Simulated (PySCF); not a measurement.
# SiNH4SeF at 9 levels of theory: results, times and hardware

SiNH4SeF (SMILES N[SiH](F)[SeH]) has 8 atoms, and is taken here as neutral and with spin multiplicity 3, which need not be its ground state. A run at the B2PLYP/6-31G* level (86 basis functions) took 64 s in PySCF, on 1 thread of an AMD EPYC 7R43 (Zen 3).

Neighbour distances include: Si–Se 2.26 Å, Si–F 1.60 Å, Si–N 1.69 Å, Se–H 1.47 Å. Single points, computed with PySCF 2.14.0. Settings: unrestricted. Hardware for each run: 1 thread of an AMD EPYC 7R43 (Zen 3).

| Method | Basis | Energy (hartree) | Dipole (D) | Wall time | Notes |
| --- | --- | --- | --- | --- | --- |
| BLYP | 6-31G* (86 functions) | −2847.62511 | 2.81 | 53 s |  |
| PBE | 6-31G* (86 functions) | −2846.95441 | 2.76 | 47 s |  |
| TPSS | 6-31G* (86 functions) | −2847.59974 | 2.66 | 1.7 min |  |
| r²SCAN | 6-31G* (86 functions) | −2847.51604 | 2.65 | 92 s |  |
| HF | 3-21G (61 functions) | −2831.05754 | 7.15 | 2.7 s |  |
| B3LYP | 6-31G* (86 functions) | −2847.68409 | 2.54 | 50 s |  |
| BHLYP | 6-31G* (86 functions) | −2847.54931 | 2.69 | 56 s |  |
| PBE0 | 6-31G* (86 functions) | −2847.06768 | 2.62 | 53 s |  |
| B2PLYP | 6-31G* (86 functions) | −2846.97133 | – | 64 s | 16 frozen orbitals |

With matching settings and hardware, TPSS/6-31G* took about 2.2 times as long as PBE/6-31G*, and PBE0/6-31G* about 1.1 times. No ratio to PBE/6-31G* is drawn for r²SCAN/6-31G* or B2PLYP/6-31G*, because of possibly different loads on the hosts.

The B2PLYP/6-31G* run was launched with `OMP_NUM_THREADS=1 python run.py`.

Times are wall-clock times, each measured once on a shared host, where other jobs can slow it. The results hold for the settings shown, and need not be converged.
